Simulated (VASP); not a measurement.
# Al4Si: results and run times by method

The system is a slab of composition Al4Si. A run at the r²SCAN level (5 atoms, 12×12×1 k mesh) finished in 4.6 min in VASP, with 1 MPI rank on an Intel Xeon Platinum 8488C (Sapphire Rapids). Every run below took under five minutes.

Cell: 5 atoms, edges of 2.858, 2.858 and 26.000 Å, angles of 90°, 90° and 120°. Single point with forces and stress, run with VASP 6.6.1. Settings: plane waves to 520 eV with PAW (Al, Si); a 12×12×1 k mesh; no spin polarisation. PBE took 69 s with 1 MPI rank on an Intel Xeon 6975P-C (Granite Rapids). Result: no gap, largest force 0.009 eV/Å.

Another structure of this composition: 5 atoms, edges of 2.823, 2.823 and 25.914 Å, angles of 90°, 90° and 120°. Single point with forces and stress, computed with VASP 6.6.1. Settings: plane waves to 520 eV with PAW (Al, Si); a 12×12×1 k mesh; no spin polarisation. r²SCAN took 4.6 min with 1 MPI rank on an Intel Xeon Platinum 8488C (Sapphire Rapids). Result: no gap, largest force 0.030 eV/Å.

The time of r²SCAN includes a first step with PBE, which took 58 s. A busy host probably lengthened the run of r²SCAN.

Each step of the r²SCAN run was launched with `mpirun -np 1 vasp_std > vasp.out`.

Each time is the wall time of a single run on a shared host, where other jobs can slow it. The results hold for the settings shown, and need not be converged.
